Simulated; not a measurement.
# LaF3 at 3 levels of theory: results, times and hardware

The system is a periodic cell of composition LaF3. A run at the HSE06 level (4 atoms, 6×6×6 k mesh) needed 4.2 min, on 1 thread of an Intel Xeon at 2.7 GHz. Every run below took under five minutes.

Cell: 4 atoms, edges of 4.692 Å, angles of 89.7°, 25.82 Å³ per atom. Single points with forces, stress, DOS, populations and fields on a grid, run with an electronic-structure code. Settings: plane waves to 420 eV with PAW; a 6×6×6 k mesh; no spin polarisation. Each one ran with 1 thread of an Intel Xeon at 2.7 GHz.

| Method | Gap (eV) | Pressure (GPa) | Wall time | Notes |
| --- | --- | --- | --- | --- |
| PBE | 6.75 | 0.0 | 44 s | also bands on a path and Bader charges |
| PBEsol | 6.73 | −1.9 | 46 s | also bands on a path and Bader charges |
| HSE06 | 8.71 | −0.8 | 4.2 min |  |

No ratio to PBE is drawn for HSE06, since the runs differ in settings. From PBE to HSE06 the gap goes from 6.75 to 8.71 eV.

The HSE06 run was launched with `dft run input.yaml --threads 1 --pin off --max-ram 2560MiB --backend cpu --events-out ev --progress --plain --runs-dir out`.

Each time is the wall time of a single run on a shared host, where other jobs can slow it. The program was a development build of December 2026, and later builds may differ in speed. Gaps are read on the k mesh, which can miss the band edges. Results belong to these settings; their convergence is not shown here.
